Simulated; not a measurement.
# What PBE and r²SCAN cost for Sc2OsCd

The system is a crystal of composition Sc2OsCd. A relaxation of cell and atoms at the r²SCAN level (4 atoms, 12×12×12 k mesh) needed 84 s, on 1 thread of an Arm Neoverse V2. Every run below took under five minutes.

Starting cell: 4 atoms, space group Fm-3m, edges of 4.722 Å, angles of 60°, 18.61 Å³ per atom. Relaxations of cell and atoms, run with an electronic-structure code. Settings: a 12×12×12 k mesh; no spin polarisation.
- PBE (plane waves to 420 eV with PAW): 27 s on 1 thread of an Intel Xeon Platinum 8488C (Sapphire Rapids); relaxed volume 18.79 Å³/atom, no gap
- r²SCAN (plane waves to 500 eV with PAW): 84 s on 1 thread of an Arm Neoverse V2; relaxed volume 18.51 Å³/atom, no gap

No ratio is drawn from the two times, since the runs differ in hardware and settings.

The r²SCAN run was launched with `dft run input.yaml --threads 1 --pin off --max-ram 2560MiB --backend cpu --events-out ev --progress --plain --runs-dir out`.

Each time is the wall time of a single run on a shared host, where other jobs can slow it. The program was a development build of December 2026, and later builds may differ in speed. Results belong to these settings; their convergence is not shown here.
